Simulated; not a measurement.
# Timings for CH6CuP: PBE, PBE0 and more

CH6CuP has 9 atoms, and is taken here with a charge of −1 and with spin multiplicity 2. A run at the PBE0-D4/def2-TZVPD level (182 basis functions) took 29 s, on 2 threads of an Arm Neoverse V2, building on an earlier run. Every run below took under a minute.

Neighbour distances: Cu–P 2.17 Å, Cu–C 1.91 Å, P–H 1.41 Å, C–H 1.10 Å. Single points, run with an electronic-structure code. Settings: def2-TZVPD (182 functions); unrestricted; no search from other starts; started from an earlier run. Each one ran with 2 threads of an Arm Neoverse V2.

| Method | Energy (hartree) | Wall time |
| --- | --- | --- |
| PBE-D4 | −2023.13974 | 38 s |
| r²SCAN-D4 | −2023.52931 | 46 s |
| PBE0-D4 | −2023.16323 | 29 s |

No ratio to PBE-D4 is drawn for r²SCAN-D4 or PBE0-D4, because of a start from an earlier run. The highest filled level lies above zero in at least one run, where the extra charge is then held only by the finite basis.

The PBE0-D4 run was launched with `dft run in.yaml --threads 2 --pin off --events-out ev --progress --plain --max-ram 4352MiB`.

Times are wall-clock times, each measured once on a shared host, where other jobs can slow it. The program was a development build of December 2026, and later builds may differ in speed. Results belong to these settings; their convergence is not shown here.
